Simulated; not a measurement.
The cost of calculations on NaN2

NaN2 (SMILES N#N.[Na+]) has 3 atoms, and is taken here with a charge of +1 and with spin multiplicity 1. A run at the CCSD(T)/def2-TZVPPD level (109 basis functions) finished in 2.2 s, on 2 threads of an Arm Neoverse V2. Every run below took under ten seconds.

Neighbour distances: N–N 1.09 Å. No bond of normal length joins Na and N2, which come within 4.91 Å. Single points, run with an electronic-structure code. Settings: def2-TZVPPD (109 functions). Hardware for each run: 2 threads of an Arm Neoverse V2.

Method     Energy (hartree)  Correlation energy (hartree)  HOMO–LUMO gap (eV)  Wall time  Notes
PBE-D4     −271.41891        –                             –                   0.65 s
r²SCAN-D4  −271.57029        –                             –                   1.3 s
B3LYP-D4   −271.66924        –                             –                   0.95 s
PBE0-D4    −271.43062        –                             8.52                0.75 s
ωB97M-V    −271.62312        –                             –                   3.0 s
CCSD(T)    −271.21673        −0.55474                      –                   2.2 s      3 frozen orbitals

With matching settings and hardware, ωB97M-V took about 2.3 times as long as r²SCAN-D4, and CCSD(T) about 1.7 times. No ratio to r²SCAN-D4 is drawn for B3LYP-D4 or PBE0-D4, because of a very short run.

The CCSD(T) run was launched with:
    dft run in.yaml --threads 2 --pin off --events-out ev --progress --plain --max-ram 5222MiB

Times are wall-clock times, each measured once on a host shared with other jobs, which makes it rough. The times of the program are those of a development build of December 2026. Unless noted, its times include a search for a lower state from other starts. Results belong to these settings; their convergence is not shown here.
